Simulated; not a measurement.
# C2H6FMoNO2: results and run times by method

C2H6FMoNO2 (SMILES C[N]=[Mo](=[O])([F])[O]C) has 13 atoms, and is taken here as neutral and with spin multiplicity 1. A run at the CCSD(T)/def2-TZVPP level (326 basis functions) took 28 s, on one NVIDIA H100 GPU and 2 threads of an AMD EPYC 7R13 (Zen 3). Every run below took under a minute.

Neighbour distances include: Mo–F 1.87 Å, Mo–O 1.68 to 1.86 Å, Mo–N 1.72 Å, C–O 1.40 Å. Single points, computed with an electronic-structure code. Settings: core potential. Each run used one NVIDIA H100 GPU and 2 threads of an AMD EPYC 7R13 (Zen 3).

| Method | Basis | Energy (hartree) | Correlation energy (hartree) | HOMO–LUMO gap (eV) | Dipole (D) | Wall time | Notes |
| --- | --- | --- | --- | --- | --- | --- | --- |
| BLYP-D4 | def2-TZVPP (326 functions) | −453.34778 | – | 4.03 | – | 11 s |  |
| revPBE-D4 | def2-TZVPP (326 functions) | −453.39013 | – | 4.07 | – | 12 s |  |
| B97M-V | def2-TZVPP (326 functions) | −453.31981 | – | 4.48 | – | 16 s |  |
| r²SCAN-D4 | def2-TZVPP (326 functions) | −453.26420 | – | 4.38 | 3.82 | 14 s | also forces |
| HSE06-D4 | def2-TZVPP (326 functions) | −452.95274 | – | 5.40 | – | 12 s |  |
| LC-ωPBE | def2-TZVPP (326 functions) | −453.15980 | – | 11.05 | – | 12 s |  |
| PBE0-D4 | def2-TZVPP (326 functions) | −452.97141 | – | 6.18 | – | 11 s |  |
| PBE-QIDH | def2-TZVPP (326 functions) | −452.85250 | – | – | – | 15 s | 6 frozen orbitals |
| MP2 | def2-QZVPP (603 functions) | −452.67448 | −2.05118 | – | – | 16 s | 6 frozen orbitals |
| RPA@PBE | def2-TZVPP (326 functions) | −453.26674 | −2.77950 | – | – | 10 s | 6 frozen orbitals |
| CCSD(T) | def2-TZVPP (326 functions) | −452.54121 | −1.94097 | – | – | 28 s | 6 frozen orbitals |

No ratio to BLYP-D4/def2-TZVPP is drawn for the higher levels, because of different settings or a GPU on a shared host.

The CCSD(T)/def2-TZVPP run was launched with `dft run in.yaml --threads 2 --pin off --events-out ev --progress --plain --max-ram 32768MiB --backend cuda --devices 0, --max-vram 18GiB`.

Each time is the wall time of a single run on a shared host, where other jobs can slow it. Other jobs may have used the GPU too. The times of the program are those of a development build of December 2026. Unless noted, its times include a search for a lower state from other starts. Results belong to these settings; their convergence is not shown here.
